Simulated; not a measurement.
# The cost of calculations on LiSi7O16

The system is a supercell of composition LiSi7O16. A run at the HSE06 level (24 atoms, 1×1×1 shifted k mesh) took 38 s, on 8 threads of an Intel Xeon 6975P-C (Granite Rapids), building on an earlier run. Every run below took under a minute.

Cell: 24 atoms, edges of 8.726, 8.726 and 7.186 Å, angles of 65.7°, 65.7° and 48.6°, 15.27 Å³ per atom. Single points with forces, computed with an electronic-structure code. Settings: a 1×1×1 shifted k mesh; spin-polarised; total moment held. Each one ran with 8 threads of an Intel Xeon 6975P-C (Granite Rapids).
- PBE (plane waves to 550 eV with PAW (an earlier set)): 4.7 s; gap 0.28 eV, largest force 0.034 eV/Å, net moment 3.00 μB
- r²SCAN (plane waves to 500 eV with PAW (an earlier set)): 5.3 s; gap 0.54 eV, largest force 0.932 eV/Å, net moment 3.00 μB
- HSE06 (plane waves to 420 eV with PAW (an earlier set); started from an earlier run; also populations, field gradients and analysis of states): 38 s; gap 1.01 eV, largest force 1.635 eV/Å, net moment 3.00 μB

No ratio to PBE is drawn for r²SCAN or HSE06, since the runs differ in settings. At one k point in this cell, the results of HSE06 may be off.

The HSE06 run was launched with `dft run input.yaml --threads 8 --pin off --max-ram 18841MiB --backend cpu --events-out ev --progress --plain --runs-dir out`.

Times are wall-clock times, each measured once on a shared host, where other jobs can slow it. The program was a development build of December 2026, and later builds may differ in speed. With spin, its times can include a search for a lower state. Gaps lie between the cell's highest filled and lowest empty level on the k mesh. The 1×1×1 mesh is coarse, and a denser one would cost more. The results hold for the settings shown, and need not be converged.
